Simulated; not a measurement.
# What PBE and CCSD(T) cost for C6H14Be

C6H14Be has 21 atoms, and is taken here as neutral and with spin multiplicity 1. A run at the CCSD(T)/def2-SVP level (163 basis functions) took 14 s, on 4 threads of an Intel Xeon 6975P-C (Granite Rapids), building on an earlier run. Every run below took under a minute.

Neighbour distances: C–C 1.53 to 1.54 Å, Be–C 1.69 Å, C–H 1.11 to 1.12 Å. Single points, run with an electronic-structure code. Settings: no search from other starts; started from an earlier run. Each run used 4 threads of an Intel Xeon 6975P-C (Granite Rapids).

| Method | Basis | Energy (hartree) | Correlation energy (hartree) | HOMO–LUMO gap (eV) | Wall time | Notes |
| --- | --- | --- | --- | --- | --- | --- |
| PBE-D4 | def2-TZVP (289 functions) | −251.52659 | – | 5.44 | 1.9 s | also forces |
| r²SCAN-D4 | def2-TZVP (289 functions) | −251.72996 | – | 6.10 | 2.6 s |  |
| HF | def2-TZVP (289 functions) | −250.07394 | – | 12.24 | 1.4 s |  |
| CAM-B3LYP-D4 | def2-TZVP (289 functions) | −251.74678 | – | 9.51 | 2.8 s |  |
| PBE0-D4 | def2-TZVP (289 functions) | −251.57919 | – | 7.53 | 2.3 s |  |
| r²SCAN0-D4 | def2-TZVP (289 functions) | −251.71431 | – | 7.95 | 3.3 s |  |
| MP2 | def2-TZVP (289 functions) | −251.16792 | −1.09398 | – | 2.8 s | 6 frozen orbitals |
| CCSD(T) | def2-SVP (163 functions) | −250.83157 | −1.02211 | – | 14 s | 6 frozen orbitals |

No ratio to PBE-D4/def2-TZVP is drawn for the higher levels, since the runs differ in settings.

The CCSD(T)/def2-SVP run was launched with `dft run in.yaml --threads 4 --pin off --events-out ev --progress --plain --max-ram 4787MiB`.

Times are wall-clock times, each measured once on a host shared with other jobs, which makes it rough. The times of the program are those of a development build of December 2026. Results belong to these settings; their convergence is not shown here.
